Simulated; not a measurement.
# The cost of calculations on CH8B2Si

CH8B2Si (SMILES BB[SiH2]C) has 12 atoms, and is taken here as neutral and with spin multiplicity 1. A run at the CCSD(T)/def2-TZVPP level (247 basis functions) took 10 min, on 2 threads of an Arm Neoverse V1.

Neighbour distances include: Si–C 1.88 Å, B–Si 2.03 Å, B–B 1.60 Å, Si–H 1.49 Å. Single points, computed with an electronic-structure code. Hardware for each run: 2 threads of an Arm Neoverse V1.

| Method | Basis | Energy (hartree) | Correlation energy (hartree) | HOMO–LUMO gap (eV) | Dipole (D) | Wall time | Notes |
| --- | --- | --- | --- | --- | --- | --- | --- |
| LDA | def2-TZVPP (247 functions) | −379.91493 | – | 3.40 | – | 2.0 s |  |
| revPBE-D4 | def2-TZVPP (247 functions) | −382.02551 | – | 3.59 | – | 3.2 s |  |
| B97M-V | def2-TZVPP (247 functions) | −382.04581 | – | 4.08 | – | 15 s |  |
| r²SCAN-D4 | def2-TZVPP (247 functions) | −382.00032 | – | 4.07 | 1.10 | 7.0 s | also forces |
| HSE06-D4 | def2-TZVPP (247 functions) | −381.83003 | – | 4.88 | – | 4.7 s |  |
| LC-ωPBE | def2-TZVPP (247 functions) | −381.93112 | – | 10.64 | – | 4.1 s |  |
| PBE0-D4 | def2-TZVPP (247 functions) | −381.84435 | – | 5.66 | – | 4.3 s |  |
| B2PLYP | def2-TZVPP (247 functions) | −381.86811 | – | – | – | 8.5 s | 8 frozen orbitals |
| MP2 | def2-QZVPP (481 functions) | −381.36671 | −0.53647 | – | – | 37 s | 8 frozen orbitals |
| RPA@PBE | def2-TZVPP (247 functions) | −381.73143 | −0.96266 | – | – | 8.0 s | 8 frozen orbitals |
| CCSD(T) | def2-TZVPP (247 functions) | −381.40520 | −0.58835 | – | – | 10 min | 8 frozen orbitals |

On like hardware and at like settings, B2PLYP/def2-TZVPP took about 4.3 times as long as LDA/def2-TZVPP, RPA@PBE/def2-TZVPP about 4.1 times and CCSD(T)/def2-TZVPP about 310 times. No ratio to LDA/def2-TZVPP is drawn for r²SCAN-D4/def2-TZVPP or MP2/def2-QZVPP, since the runs differ in settings.

The CCSD(T)/def2-TZVPP run was launched with `dft run in.yaml --threads 2 --pin off --events-out ev --progress --plain --max-ram 4352MiB`.

Each time is the wall time of a single run on a shared host, where other jobs can slow it. The program was a development build of December 2026, and later builds may differ in speed. Unless noted, its times include a search for a lower state from other starts. The results hold for the settings shown, and need not be converged.
